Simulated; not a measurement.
# How long does r²SCAN take for CH7AlCaGe?

CH7AlCaGe has 11 atoms, and is taken here as neutral and with spin multiplicity 1. A run at the r²SCAN-D4/def2-SVP level (123 basis functions) finished in 3.6 s, on 2 threads of an Arm Neoverse V2. Every run below took under ten seconds.

Neighbour distances include: Al–Ge 2.65 Å, Ge–C 2.03 Å, Ca–Al 2.72 Å, Ca–C 2.57 Å. Single points, computed with an electronic-structure code. Each run used 2 threads of an Arm Neoverse V2.
- r²SCAN-D4 (def2-SVP, 123 functions; no search from other starts): 3.6 s; energy −3038.72947 hartree
- HF (STO-3G, 52 functions): 0.28 s; energy −3002.03261 hartree

No cost ratio is given, since the runs differ in settings.

The r²SCAN-D4/def2-SVP run was launched with `dft run input.yaml --threads 2 --pin off --max-ram 4350MiB --events-out events.jsonl --progress --plain --runs-dir runs`.

Each time is the wall time of a single run on a shared host, where other jobs can slow it. The program was a development build of December 2026, and later builds may differ in speed. Unless noted, its times include a search for a lower state from other starts. Results belong to these settings; their convergence is not shown here.
